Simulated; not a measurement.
CHOS2 at 6 levels of theory: results, times and hardware

CHOS2 has 5 atoms, and is taken here with a charge of +1 and with spin multiplicity 1. A run at the CCSD(T)/def2-TZVPP level (160 basis functions) needed 29 s, on 2 threads of an Arm Neoverse V1. Every run below took under a minute.

Neighbour distances: S–S 2.19 Å, C–S 1.67 to 1.68 Å, C–O 1.26 Å, O–H 0.98 Å. Single points, run with an electronic-structure code. Settings: def2-TZVPP (160 functions). Each run used 2 threads of an Arm Neoverse V1.

Method     Energy (hartree)  Correlation energy (hartree)  HOMO–LUMO gap (eV)  Wall time  Notes
PBE-D4     −909.60441        –                             –                   1.9 s
r²SCAN-D4  −909.94108        –                             –                   4.3 s
B3LYP-D4   −910.08488        –                             –                   2.6 s
PBE0-D4    −909.65259        –                             4.00                2.7 s
ωB97M-V    −909.97611        –                             –                   8.0 s
CCSD(T)    −908.88989        −0.77847                      –                   29 s       12 frozen orbitals

With matching settings and hardware, r²SCAN-D4 took about 2.3 times as long as PBE-D4, ωB97M-V about 4.3 times and CCSD(T) about 16 times.

The CCSD(T) run was launched with:
    dft run in.yaml --threads 2 --pin off --events-out ev --progress --plain --max-ram 4352MiB

Each time is the wall time of a single run on a shared host, where other jobs can slow it. The times of the program are those of a development build of December 2026. Unless noted, its times include a search for a lower state from other starts. The results hold for the settings shown, and need not be converged.
